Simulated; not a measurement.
# Timings for C5H3BrN2: r²SCAN, CCSD(T) and more

C5H3BrN2 (SMILES C#Cc1nc(Br)c[nH]1) has 11 atoms, and is taken here as neutral and with spin multiplicity 1. A run at the CCSD(T)/def2-SVP level (145 basis functions) needed 93 s, on 2 threads of an Arm Neoverse V1. Every run below took under five minutes.

Neighbour distances include: C–Br 1.87 Å, C–N 1.32 to 1.37 Å, C–C 1.21 to 1.42 Å, N–H 1.01 Å. Single points, run with an electronic-structure code. Hardware for each run: 2 threads of an Arm Neoverse V1.

| Method | Basis | Energy (hartree) | Correlation energy (hartree) | Wall time | Notes |
| --- | --- | --- | --- | --- | --- |
| MP2 | def2-TZVPP (307 functions) | −2873.87057 | −1.44238 | 23 s | 16 frozen orbitals |
| CCSD(T) | def2-SVP (145 functions) | −2873.03493 | −1.26018 | 93 s | 16 frozen orbitals |

No ratio is drawn from the two times, since the runs differ in settings.

Another geometry was used too. Neighbour distances include: C–Br 1.87 Å, C–N 1.31 to 1.37 Å, C–C 1.20 to 1.40 Å, N–H 1.01 Å. Single point, run with an electronic-structure code. Settings: def2-SVP (145 functions); no search from other starts. r²SCAN-D4 took 4.2 s on 2 threads of an Arm Neoverse V1. Result: energy −2875.20914 hartree, HOMO–LUMO gap 4.15 eV.

The CCSD(T)/def2-SVP run was launched with `dft run input.yaml --threads 2 --pin off --max-ram 5220MiB --events-out events.jsonl --progress --plain --runs-dir runs`.

Times are wall-clock times, each measured once on a shared host, where other jobs can slow it. The program was a development build of December 2026, and later builds may differ in speed. Unless noted, its times include a search for a lower state from other starts. The results hold for the settings shown, and need not be converged.
